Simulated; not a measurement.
# What HF and r²SCAN cost for C5H4FNS

C5H4FNS (SMILES FC=Cc1cncs1) has 12 atoms, and is taken here as neutral and with spin multiplicity 1. A run at the r²SCAN-D4/def2-SVP level (136 basis functions) finished in 2.1 s, on 4 threads of an Arm Neoverse V1.

Neighbour distances include: C–S 1.73 to 1.74 Å, C–F 1.34 Å, C–N 1.28 to 1.35 Å, C–C 1.33 to 1.44 Å. Single points, computed with an electronic-structure code. Each run used 4 threads of an Arm Neoverse V1.

| Method | Basis | Energy (hartree) | Wall time | Notes |
| --- | --- | --- | --- | --- |
| r²SCAN-D4 | def2-SVP (136 functions) | −745.09435 | 2.1 s | no search from other starts |
| HF | STO-3G (48 functions) | −734.24385 | 0.20 s |  |

No cost ratio is given, since the runs differ in settings.

The r²SCAN-D4/def2-SVP run was launched with `dft run input.yaml --threads 4 --pin off --max-ram 7830MiB --events-out events.jsonl --progress --plain --runs-dir runs`.

Each time is the wall time of a single run on a host shared with other jobs, which makes it rough. The program was a development build of December 2026, and later builds may differ in speed. Unless noted, its times include a search for a lower state from other starts. Results belong to these settings; their convergence is not shown here.
